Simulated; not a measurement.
# Si4H4O: results and run times by method

Si4H4O (SMILES [O+]1=[Si-][SiH]=[SiH][SiH2]1) has 9 atoms, and is taken here as neutral and with spin multiplicity 1. A run at the r²SCAN-D4/def2-SVP level (106 basis functions) finished in 1.7 s, on 2 threads of an Intel Xeon 6975P-C (Granite Rapids).

Neighbour distances: Si–Si 2.30 Å, Si–O 1.62 to 1.67 Å, Si–H 1.47 to 1.50 Å. Single points, run with an electronic-structure code. Each run used 2 threads of an Intel Xeon 6975P-C (Granite Rapids).
- r²SCAN-D4 (def2-SVP, 106 functions; no search from other starts): 1.7 s; energy −1234.98635 hartree, HOMO–LUMO gap 0.59 eV
- HF (STO-3G, 45 functions): 0.26 s; energy −1218.48120 hartree

No ratio is drawn from the two times, since the runs differ in settings.

The r²SCAN-D4/def2-SVP run was launched with `dft run input.yaml --threads 2 --pin off --max-ram 4350MiB --events-out events.jsonl --progress --plain --runs-dir runs`.

Each time is the wall time of a single run on a shared host, where other jobs can slow it. The program was a development build of December 2026, and later builds may differ in speed. Unless noted, its times include a search for a lower state from other starts. The results hold for the settings shown, and need not be converged.
